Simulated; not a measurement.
# How long does r²SCAN take for EuI2?

The system is a crystal of composition EuI2. A relaxation of cell and atoms at the r²SCAN level (12 atoms, 4×4×4 k mesh) took 13 min, on 8 threads of an Intel Xeon Platinum 8259CL (Cascade Lake).

Starting cell: 12 atoms, space group P2_1/c, edges of 7.843, 7.936 and 8.097 Å, angles of 90°, 99.2° and 90°, 41.45 Å³ per atom. Relaxations of cell and atoms, run with an electronic-structure code. Further output: populations. Settings: a 4×4×4 k mesh; spin-polarised.

| Method | Basis | Relaxed volume (Å³/atom) | Gap (eV) | Net moment (μB) | Wall time | Hardware | Notes |
| --- | --- | --- | --- | --- | --- | --- | --- |
| PBE+U | PAW, 420 eV | 43.50 | 3.33 | 28.00 | 15 min | 8 threads, Arm Neoverse V1 | U = 6 eV on Eu; also fields on a grid |
| PBEsol | PAW, 420 eV | 38.62 | 0.84 | 28.00 | 11 min | 8 threads, Arm Neoverse V1 | also fields on a grid |
| r²SCAN | PAW, 500 eV | 41.77 | 1.51 | 28.00 | 13 min | 8 threads, Intel Xeon Platinum 8259CL (Cascade Lake) |  |

No ratio to PBE+U is drawn for r²SCAN, since the runs differ in hardware and settings.

The r²SCAN run was launched with `dft run input.yaml --threads 8 --pin off --max-ram 14336MiB --backend cpu --events-out ev --progress --plain --runs-dir out`.

Times are wall-clock times, each measured once on a host shared with other jobs, which makes it rough. The times of the program are those of a development build of December 2026. Gaps are read on the k mesh, which can miss the band edges. Some runs may not have reached the lowest state. The results hold for the settings shown, and need not be converged.
